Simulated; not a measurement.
LuRh2Si2 at 4 levels of theory: results, times and hardware

The system is a crystal of composition LuRh2Si2. A run at the HSE06 level (5 atoms, 8×8×8 k mesh) needed 2.1 h, on 8 threads of an Arm Neoverse V1.

Cell: 5 atoms, space group I4/mmm, edges of 5.676 Å, angles of 138.7°, 138.7° and 59.9°, 15.79 Å³ per atom. Single points with analysis of states, computed with an electronic-structure code.

Method      Basis                           k mesh    Gap (eV)  Wall time  Hardware                          Notes
PBE         PAW, 420 eV                     8×8×8     none      8.8 s      8 threads, Arm Neoverse V1        no spin polarisation
r²SCAN+SOC  fully relativistic PAW, 500 eV  14×14×14  none      12 min     8 threads, AMD EPYC 7R43 (Zen 3)  noncollinear spin
HSE06       PAW, 420 eV                     8×8×8     none      2.1 h      8 threads, Arm Neoverse V1        no spin polarisation

At the same numerical settings on the same kind of machine, HSE06 took about 860 times as long as PBE. No ratio to PBE is drawn for r²SCAN+SOC, since the runs differ in hardware and settings.

The starting cell is the same as above. Relaxations of the atoms, computed with an electronic-structure code. Settings: a 14×14×14 k mesh; no spin polarisation.

Method  Basis        Gap (eV)  Wall time  Hardware
PBE     PAW, 420 eV  none      39 s       4 threads, Arm Neoverse V1
r²SCAN  PAW, 500 eV  none      96 s       4 threads, Intel Xeon Platinum 8259CL (Cascade Lake)

No cost ratio is given, since the runs differ in hardware and settings.

The HSE06 run was launched with:
    dft run input.yaml --threads 8 --pin off --max-ram 22528MiB --backend cpu --events-out ev --progress --plain --runs-dir out

Each time is the wall time of a single run on a host shared with other jobs, which makes it rough. The times of the program are those of a development build of December 2026. With spin, its times can include a search for a lower state. The results hold for the settings shown, and need not be converged.
